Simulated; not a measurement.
# The cost of calculations on BSiH6F

BSiH6F has 9 atoms, and is taken here as neutral and with spin multiplicity 1. A geometry optimisation at the B3LYP-D4/def2-TZVP level (135 basis functions) needed 22 s, on 4 threads of an Arm Neoverse V1. Every run below took under a minute.

Neighbour distances at the start: B–F 1.32 Å, Si–H 1.47 to 1.48 Å, B–H 1.19 Å. No bond of normal length joins BH2F and SiH4, which come within 1.91 Å. Geometry optimisation, run with an electronic-structure code. Settings: def2-TZVP (135 functions). B3LYP-D4 took 22 s on 4 threads of an Arm Neoverse V1. Result: energy −417.90999 hartree, dipole 0.97 D.

Neighbour distances at the start: B–F 1.33 Å, Si–H 1.48 to 1.49 Å, B–H 1.19 to 1.20 Å. No bond of normal length joins BH2F and SiH4, which come within 1.85 Å. Geometry optimisation, run with an electronic-structure code. Settings: 6-31G* (61 functions). r²SCAN took 41 s on 1 thread of an Arm Neoverse V2. Result: energy −417.67889 hartree, dipole 0.62 D.

The B3LYP-D4/def2-TZVP run was launched with `dft run input.yaml --threads 4 --pin off --max-ram 5120MiB --backend cpu --events-out ev --progress --plain --runs-dir out`.

Each time is the wall time of a single run on a host shared with other jobs, which makes it rough. The times of the program are those of a development build of December 2026. Unless noted, its times include a search for a lower state from other starts. The results hold for the settings shown, and need not be converged.
